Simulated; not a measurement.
# The cost of calculations on C10H23BO2

C10H23BO2 has 36 atoms, and is taken here with a charge of +1 and with spin multiplicity 2. A run at the PBE0-D4/def2-TZVP level (541 basis functions) took 2.9 min, on 4 threads of an Arm Neoverse N1. Every run below took under five minutes.

Neighbour distances include: B–O 1.38 Å, C–C 1.53 to 1.54 Å, B–C 1.58 Å, O–H 0.97 Å. Single points, run with an electronic-structure code. Settings: def2-TZVP (541 functions); unrestricted; no search from other starts. Each run used 4 threads of an Arm Neoverse N1.
- PBE-D4 (started from an earlier run): 76 s; energy −569.48357 hartree
- PBE0-D4: 2.9 min; energy −569.53663 hartree

No cost ratio is given, since the runs differ in settings.

The PBE0-D4 run was launched with `dft run in.yaml --threads 4 --pin off --events-out ev --progress --plain --max-ram 9574MiB`.

Each time is the wall time of a single run on a host shared with other jobs, which makes it rough. The times of the program are those of a development build of December 2026. The results hold for the settings shown, and need not be converged.
